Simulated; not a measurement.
The cost of calculations on Mg3La2Ag9

The system is a crystal of composition Mg3La2Ag9. A run at the r²SCAN level (14 atoms, 7×7×4 k mesh) needed 19 min, on 1 thread of an Arm Neoverse N1.

Cell: 14 atoms, space group C222, edges of 5.792, 5.792 and 10.180 Å, angles of 90°, 90° and 122.5°, 20.57 Å³ per atom. Single points with forces, stress, populations, fields on a grid and field gradients, computed with an electronic-structure code. Settings: no spin polarisation. Each run used 1 thread of an Arm Neoverse N1.

Method  Basis        k mesh  Gap (eV)  Pressure (GPa)  Largest force (eV/Å)  Wall time
PBE     PAW, 420 eV  6×6×3   none      1.7             0.060                 5.0 min
r²SCAN  PAW, 500 eV  7×7×4   none      0.0             0.033                 19 min

No cost ratio is given, since the runs differ in settings.

The r²SCAN run was launched with:
    dft run input.yaml --threads 1 --pin off --max-ram 3072MiB --backend cpu --events-out ev --progress --plain --runs-dir out

Times are wall-clock times, each measured once on a host shared with other jobs, which makes it rough. The times of the program are those of a development build of December 2026. The results hold for the settings shown, and need not be converged.
